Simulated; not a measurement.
# GeSiS3 at 2 levels of theory: results, times and hardware

The system is a crystal of composition GeSiS3. A run at the r²SCAN level (5 atoms, 8×6×6 k mesh) needed 7.0 min, on 1 thread of an Intel Xeon at 2.5 GHz (Skylake/Cascade Lake). Every run below took under ten minutes.

Cell: 5 atoms, space group Amm2, edges of 3.406, 7.230 and 7.230 Å, angles of 53.6°, 90° and 90°, 28.64 Å³ per atom. Single points, computed with an electronic-structure code. Settings: an 8×6×6 k mesh; no spin polarisation. Each one ran with 1 thread of an Intel Xeon at 2.5 GHz (Skylake/Cascade Lake).

| Method | Basis | Gap (eV) | Pressure (GPa) | Largest force (eV/Å) | Wall time | Notes |
| --- | --- | --- | --- | --- | --- | --- |
| PBE | PAW, 420 eV | 1.67 | – | – | 41 s | started from an earlier run; also analysis of states |
| r²SCAN | PAW, 500 eV | 1.95 | −1.3 | 0.268 | 7.0 min | also forces, stress, bands on a path, DOS, Bader charges, populations and fields on a grid |

No cost ratio is given, since the runs differ in settings.

The r²SCAN run was launched with `dft run input.yaml --threads 1 --pin off --max-ram 2560MiB --backend cpu --events-out ev --progress --plain --runs-dir out`.

Each time is the wall time of a single run on a shared host, where other jobs can slow it. The program was a development build of December 2026, and later builds may differ in speed. Gaps are read on the k mesh, which can miss the band edges. Results belong to these settings; their convergence is not shown here.
